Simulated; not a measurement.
# What r²SCAN and HSE06 cost for K7Mg8AgF24

The system is a supercell of composition K7Mg8AgF24 with a charge of −1 per cell. A run at the HSE06 level (40 atoms, 1×1×1 shifted k mesh) finished in 60 s, on one NVIDIA H100 GPU and 2 threads of an AMD EPYC 7R13 (Zen 3).

Cell: 40 atoms, edges of 7.983 Å, angles of 90°, 12.72 Å³ per atom. Single points with forces, populations and analysis of states, computed with an electronic-structure code. Settings: a 1×1×1 shifted k mesh; spin-polarised; symmetry off.

| Method | Basis | Gap (eV) | Largest force (eV/Å) | Net moment (μB) | Wall time | Hardware |
| --- | --- | --- | --- | --- | --- | --- |
| r²SCAN | PAW, 500 eV | 0.85 | 0.054 | 1.00 | 84 s | 2 threads, AMD EPYC 7R13 (Zen 3) |
| HSE06 | PAW, 420 eV | 1.54 | 0.062 | 1.00 | 60 s | 1 × NVIDIA H100 + 2 threads, AMD EPYC 7R13 (Zen 3) |

No cost ratio is given, since the runs differ in hardware and settings.

The HSE06 run was launched with `dft run in.yaml --threads 2 --pin off --max-ram 30400MiB --runs-dir r --events-out ev --progress --plain --backend cuda --devices 0, --max-vram 18GiB`.

Times are wall-clock times, each measured once on a shared host, where other jobs can slow it. Other jobs may have used the GPU too. The times of the program are those of a development build of December 2026. With spin, its times can include a search for a lower state. Gaps lie between the cell's highest filled and lowest empty level on the k mesh. The 1×1×1 mesh is coarse, and a denser one would cost more. Results belong to these settings; their convergence is not shown here.
